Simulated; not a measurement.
# The cost of calculations on ZnNH4

ZnNH4 has 6 atoms, and is taken here with a charge of +1 and with spin multiplicity 1. A run at the CCSD(T)/def2-TZVPP level (151 basis functions) finished in 11 s, on 2 threads of an AMD EPYC 9R14 (Zen 4). Every run below took under a minute.

Neighbour distances: Zn–N 1.79 Å, Zn–H 1.88 to 1.89 Å, N–H 1.02 Å. Single points, computed with an electronic-structure code. Settings: def2-TZVPP (151 functions). Each one ran with 2 threads of an AMD EPYC 9R14 (Zen 4).
- PBE-D4: 0.85 s; energy −1835.91178 hartree
- r²SCAN-D4: 1.5 s; energy −1836.20085 hartree
- B3LYP-D4: 1.1 s; energy −1836.30727 hartree
- PBE0-D4: 1.1 s; energy −1835.93214 hartree, HOMO–LUMO gap 4.89 eV
- ωB97M-V: 3.4 s; energy −1836.11518 hartree
- CCSD(T) (10 frozen orbitals): 11 s; energy −1835.01991 hartree, correlation energy −0.72700 hartree

With matching settings and hardware, ωB97M-V took about 2.3 times as long as r²SCAN-D4, and CCSD(T) about 7.3 times.

The CCSD(T) run was launched with `dft run in.yaml --threads 2 --pin off --events-out ev --progress --plain --max-ram 4352MiB`.

Each time is the wall time of a single run on a shared host, where other jobs can slow it. The times of the program are those of a development build of December 2026. Unless noted, its times include a search for a lower state from other starts. The results hold for the settings shown, and need not be converged.
